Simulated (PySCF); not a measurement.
# How long does PBE0 take for C3H9Ge?

C3H9Ge (SMILES [CH3][Ge+]([CH3])[CH3]) has 13 atoms, and is taken here with a charge of +1 and with spin multiplicity 1. A run at the PBE0-D3(BJ)/ma-def2-TZVP level (211 basis functions) took 15 s in PySCF, on 1 thread of an Arm Neoverse N1. Every run below took under a minute.

Neighbour distances: Ge–C 1.91 Å, C–H 1.10 to 1.11 Å. Single points, run with PySCF 2.14.0 (with in-house routines). Settings: ma-def2-TZVP (211 functions); density fitting. Each one ran with 1 thread of an Arm Neoverse N1.

| Method | Energy (hartree) | HOMO–LUMO gap (eV) | Wall time |
| --- | --- | --- | --- |
| LDA | −2192.22254 | 4.50 | 25 s |
| TPSS-D3(BJ) | −2196.53802 | 4.79 | 46 s |
| PBE0-D3(BJ) | −2196.12288 | 6.75 | 15 s |
| ωB97X-D3(BJ) | −2196.56225 | 11.24 | 18 s |

On like hardware and at like settings, PBE0-D3(BJ) took about 0.58 times as long as LDA. A ratio under one can come from fewer iterations or a quieter host. No ratio to LDA is drawn for TPSS-D3(BJ), since the runs differ in settings.

Each time is the wall time of a single run on a shared host, where other jobs can slow it. The results hold for the settings shown, and need not be converged.
